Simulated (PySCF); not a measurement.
C9H15NSi: results and run times by method

C9H15NSi (SMILES Cc1ccnc([Si](C)(C)C)c1) has 26 atoms, and is taken here as neutral and with spin multiplicity 1. A run at the B3LYP/def2-SVP level (233 basis functions) finished in 23 s in PySCF, on 1 thread of an Arm Neoverse V2. Every run below took under five minutes.

Neighbour distances: Si–C 1.90 to 1.91 Å, C–N 1.32 to 1.33 Å, C–C 1.39 to 1.50 Å, C–H 1.08 to 1.09 Å. Single point, computed with PySCF 2.14.0 (with in-house routines). Settings: def2-SVP (233 functions); density fitting. B3LYP took 23 s on 1 thread of an Arm Neoverse V2. Result: energy −695.90515 hartree, HOMO–LUMO gap 5.75 eV, dipole 2.18 D.

The geometry is the same as above. NMR calculation with field gradients, run with PySCF 2.14.0 (with in-house routines). Settings: 6-31G* (188 functions); density fitting. KT2 took 65 s on 1 thread of an Arm Neoverse V2. Result: mean C shielding 122.3 ppm, mean H shielding 30.31 ppm, HOMO–LUMO gap 4.10 eV.

Times are wall-clock times, each measured once on a shared host, where other jobs can slow it. Results belong to these settings; their convergence is not shown here.
